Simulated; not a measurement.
# C5H5BOS at 2 levels of theory: results, times and hardware

C5H5BOS (SMILES O=CC1=CBC(S)=C1) has 13 atoms, and is taken here as neutral and with spin multiplicity 1. A run at the r²SCAN-D4/def2-SVP level (141 basis functions) needed 3.9 s, on 2 threads of an Intel Xeon Platinum 8488C (Sapphire Rapids). Every run below took under ten seconds.

Neighbour distances include: C–S 1.75 Å, C–O 1.21 Å, C–C 1.34 to 1.48 Å, B–C 1.56 to 1.59 Å. Single points, run with an electronic-structure code. Hardware for each run: 2 threads of an Intel Xeon Platinum 8488C (Sapphire Rapids).
- r²SCAN-D4 (def2-SVP, 141 functions; no search from other starts): 3.9 s; energy −691.19398 hartree, HOMO–LUMO gap 0.89 eV
- HF (STO-3G, 49 functions): 0.71 s; energy −681.22568 hartree

No cost ratio is given, since the runs differ in settings.

The r²SCAN-D4/def2-SVP run was launched with `dft run input.yaml --threads 2 --pin off --max-ram 5220MiB --events-out events.jsonl --progress --plain --runs-dir runs`.

Times are wall-clock times, each measured once on a shared host, where other jobs can slow it. The times of the program are those of a development build of December 2026. Unless noted, its times include a search for a lower state from other starts. Results belong to these settings; their convergence is not shown here.
